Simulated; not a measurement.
# The cost of calculations on B2SiH5F

B2SiH5F has 9 atoms, and is taken here as neutral and with spin multiplicity 1. A run at the CCSD(T)/def2-TZVPP level (205 basis functions) took 63 s, on 2 threads of an Arm Neoverse V1. Every run below took under five minutes.

Neighbour distances include: B–Si 1.86 Å, B–F 1.27 Å, B–B 1.54 Å, Si–H 1.49 Å. No bond of normal length joins B2SiH3F and H2, which come within 3.32 Å. Single points, run with an electronic-structure code. Settings: def2-TZVPP (205 functions). Hardware for each run: 2 threads of an Arm Neoverse V1.
- PBE-D4: 2.1 s; energy −441.72156 hartree
- r²SCAN-D4: 3.8 s; energy −441.94793 hartree
- B3LYP-D4: 2.6 s; energy −442.09645 hartree
- PBE0-D4: 2.8 s; energy −441.75757 hartree, HOMO–LUMO gap 4.53 eV
- ωB97M-V: 9.0 s; energy −441.96114 hartree
- CCSD(T) (8 frozen orbitals): 63 s; energy −441.30786 hartree, correlation energy −0.66515 hartree

With matching settings and hardware, r²SCAN-D4 took about 1.8 times as long as PBE-D4, ωB97M-V about 4.3 times and CCSD(T) about 30 times.

The CCSD(T) run was launched with `dft run in.yaml --threads 2 --pin off --events-out ev --progress --plain --max-ram 4352MiB`.

Times are wall-clock times, each measured once on a host shared with other jobs, which makes it rough. The program was a development build of December 2026, and later builds may differ in speed. Unless noted, its times include a search for a lower state from other starts. Results belong to these settings; their convergence is not shown here.
